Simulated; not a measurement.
CGa: results and run times by method

CGa has 2 atoms, and is taken here as neutral and with spin multiplicity 6, which need not be its ground state. A run at the full CI/cc-pVDZ level (41 basis functions) finished in 93 s, on 1 thread of an Arm Neoverse V1. Every run below took under five minutes.

Neighbour distances: Ga–C 2.00 Å. Single points, computed with an electronic-structure code.

Method    Basis                   Energy (hartree)  Correlation energy (hartree)  Wall time  Hardware                   Notes
PBE       cc-pVDZ (41 functions)  −1962.22808       –                             1.2 s      1 thread, Arm Neoverse V1  unrestricted
r²SCAN    cc-pVDZ (41 functions)  −1962.55357       –                             3.5 s      1 thread, Arm Neoverse V1  unrestricted
HF        cc-pVDZ (41 functions)  −1960.85321       –                             0.45 s     1 thread, Arm Neoverse V1  unrestricted
B3LYP     cc-pVDZ (41 functions)  −1962.61757       –                             1.6 s      1 thread, Arm Neoverse V1  unrestricted
PBE0      cc-pVDZ (41 functions)  −1962.28040       –                             1.6 s      1 thread, Arm Neoverse V1  unrestricted
ωB97M-V   cc-pVDZ (41 functions)  −1962.45596       –                             6.5 s      1 thread, Arm Neoverse V1  unrestricted
B2PLYP    cc-pVDZ (41 functions)  −1962.12264       –                             1.7 s      1 thread, Arm Neoverse V1  15 frozen orbitals; unrestricted
RPA@PBE   cc-pVDZ (41 functions)  −1961.01020       −0.18205                      1.7 s      1 thread, Arm Neoverse V1  15 frozen orbitals; unrestricted
BCCD      cc-pVDZ (41 functions)  −1960.94864       −0.09544                      1.1 s      1 thread, Arm Neoverse V1  15 frozen orbitals; unrestricted
CCSD(T)   cc-pVDZ (41 functions)  −1960.95142       −0.09822                      0.99 s     1 thread, Arm Neoverse V1  15 frozen orbitals; unrestricted
CCSD(T)   cc-pVTZ (73 functions)  −1961.05188       −0.11920                      2.4 s      1 thread, Arm Neoverse N1  15 frozen orbitals; unrestricted; no search from other starts
CCSDT(Q)  cc-pVDZ (41 functions)  −1960.95241       −0.09920                      3.5 s      1 thread, Arm Neoverse V1  15 frozen orbitals; unrestricted
full CI   cc-pVDZ (41 functions)  −1960.95148       –                             93 s       1 thread, Arm Neoverse V1  15 frozen orbitals; restricted open-shell

No ratio to PBE/cc-pVDZ is drawn for the higher levels, because of different hardware or settings or searches for a lower state. CCSDT(Q)/cc-pVDZ lies 0.99 millihartree below CCSD(T)/cc-pVDZ.

The full CI/cc-pVDZ run was launched with:
    dft run in.yaml --threads 1 --pin off --events-out ev --progress --plain --max-ram 2393MiB

Each time is the wall time of a single run on a shared host, where other jobs can slow it. The times of the program are those of a development build of December 2026. Unless noted, its times include a search for a lower state from other starts. Results belong to these settings; their convergence is not shown here.
